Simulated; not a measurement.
# Timings for BNHS: PBE, RPA@PBE and more

BNHS has 4 atoms, and is taken here as neutral and with spin multiplicity 6, which need not be its ground state. A run at the RPA@PBE/cc-pVDZ level (51 basis functions) finished in 8.0 s, on 1 thread of an AMD EPYC 7B13 (Zen 3).

Neighbour distances: N–S 1.54 Å, B–N 1.41 Å, B–H 1.20 Å. Single points, computed with an electronic-structure code. Settings: cc-pVDZ (51 functions); unrestricted. Hardware for each run: 1 thread of an AMD EPYC 7B13 (Zen 3).

| Method | Energy (hartree) | Correlation energy (hartree) | Dipole (D) | Wall time | Notes |
| --- | --- | --- | --- | --- | --- |
| BLYP | −477.98566 | – | – | 5.5 s |  |
| PBE | −477.74045 | – | – | 6.0 s |  |
| r²SCAN | −477.94832 | – | 2.34 | 6.5 s | also forces |
| HF | −476.91825 | – | – | 1.7 s |  |
| B3LYP | −478.02344 | – | – | 1.7 s |  |
| HSE06 | −477.76033 | – | – | 3.1 s |  |
| PBE0 | −477.77148 | – | 2.46 | 2.2 s | also forces |
| B2PLYP | −477.77682 | – | – | 4.1 s | 7 frozen orbitals |
| MP2 | −477.18662 | −0.26836 | – | 2.5 s | 7 frozen orbitals; also forces |
| RPA@PBE | −477.42042 | −0.54830 | – | 8.0 s | 7 frozen orbitals |

No ratio to PBE is drawn for the higher levels, because of different settings or searches for a lower state.

The RPA@PBE run was launched with `dft run in.yaml --threads 1 --pin off --events-out ev --progress --plain --max-ram 2393MiB`.

Times are wall-clock times, each measured once on a host shared with other jobs, which makes it rough. The times of the program are those of a development build of December 2026. Unless noted, its times include a search for a lower state from other starts. Results belong to these settings; their convergence is not shown here.
